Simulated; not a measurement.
Timings for AlH3S3: PBE, CCSD(T) and more

AlH3S3 has 7 atoms, and is taken here with a charge of +1 and with spin multiplicity 2. A run at the CCSD(T)/def2-TZVPP level (210 basis functions) took 55 s, on 4 threads of an Intel Xeon 6975P-C (Granite Rapids). Every run below took under a minute.

Neighbour distances: Al–S 2.17 to 2.18 Å, S–H 1.34 Å. Single points, run with an electronic-structure code. Settings: unrestricted. Hardware for each run: 4 threads of an Intel Xeon 6975P-C (Granite Rapids).

Method     Basis                       Energy (hartree)  Correlation energy (hartree)  Wall time  Notes
PBE-D4     def2-TZVPP (210 functions)  −1438.01554       –                             7.0 s
r²SCAN-D4  def2-TZVPP (210 functions)  −1438.55063       –                             14 s
B3LYP-D4   def2-TZVPP (210 functions)  −1438.73569       –                             10 s
PBE0-D4    def2-TZVPP (210 functions)  −1438.12148       –                             12 s
ωB97M-V    def2-TZVPP (210 functions)  −1438.54825       –                             26 s
B2PLYP     def2-TZVPP (210 functions)  −1438.14296       –                             13 s       20 frozen orbitals
MP2        def2-QZVPP (370 functions)  −1436.77390       −0.61245                      37 s       20 frozen orbitals
CCSD(T)    def2-TZVPP (210 functions)  −1436.77789       −0.65687                      55 s       20 frozen orbitals

No ratio to PBE-D4/def2-TZVPP is drawn for the higher levels, because of different settings or searches for a lower state.

The CCSD(T)/def2-TZVPP run was launched with:
    dft run in.yaml --threads 4 --pin off --events-out ev --progress --plain --max-ram 10444MiB

Times are wall-clock times, each measured once on a host shared with other jobs, which makes it rough. The times of the program are those of a development build of December 2026. Unless noted, its times include a search for a lower state from other starts. Results belong to these settings; their convergence is not shown here.
